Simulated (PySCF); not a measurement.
# C6H9BO2: results and run times by method

C6H9BO2 (SMILES C=CCC1=[O+][BH2-]OC=C1) has 18 atoms, and is taken here as neutral and with spin multiplicity 1. An NMR calculation at the PBE0/pcSseg-1 level (198 basis functions) needed 86 s in PySCF, on 1 thread of an Intel Xeon at 2.5 GHz.

Neighbour distances include: C–O 1.27 Å, B–O 1.53 Å, C–C 1.33 to 1.50 Å, C–H 1.09 to 1.10 Å. NMR calculations, computed with PySCF 2.14.0 (with in-house routines). Settings: pcSseg-1 (198 functions); density fitting. Each run used 1 thread of an Intel Xeon at 2.5 GHz.
- PBE0 (continuum solvent, chloroform): 86 s; mean C shielding 49.2 ppm, mean H shielding 26.25 ppm, HOMO–LUMO gap 5.06 eV
- mPW1PW91: 87 s; mean C shielding 49.2 ppm, mean H shielding 26.42 ppm, HOMO–LUMO gap 4.86 eV

No cost ratio is given, since the runs differ in settings.

Times are wall-clock times, each measured once on a shared host, where other jobs can slow it. Results belong to these settings; their convergence is not shown here.
